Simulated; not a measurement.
Si2ClF2 at 2 levels of theory: results, times and hardware

Si2ClF2 has 5 atoms, and is taken here with a charge of +1 and with spin multiplicity 3, which need not be its ground state. A run at the PBE0/def2-TZVPD level (212 basis functions) took 69 s, on 1 thread of an AMD EPYC (Zen 3). Every run below took under five minutes.

Neighbour distances: Si–Cl 2.39 Å, Si–F 1.59 Å. Single point, run with an electronic-structure code. Settings: def2-TZVPD (212 functions); unrestricted. PBE0 took 69 s on 1 thread of an AMD EPYC (Zen 3). Result: energy −1238.11992 hartree.

Another geometry was used too. Neighbour distances: Si–Cl 2.20 Å, Si–F 1.59 Å. Single point, run with an electronic-structure code. Settings: def2-SVP (82 functions); unrestricted; no search from other starts. r²SCAN-D4 took 12 s on 1 thread of an AMD EPYC (Zen 3). Result: energy −1237.91126 hartree.

The PBE0/def2-TZVPD run was launched with:
    dft run input.yaml --threads 1 --pin off --max-ram 2610MiB --events-out events.jsonl --progress --plain --runs-dir runs

Times are wall-clock times, each measured once on a host shared with other jobs, which makes it rough. The times of the program are those of a development build of December 2026. Unless noted, its times include a search for a lower state from other starts. The results hold for the settings shown, and need not be converged.
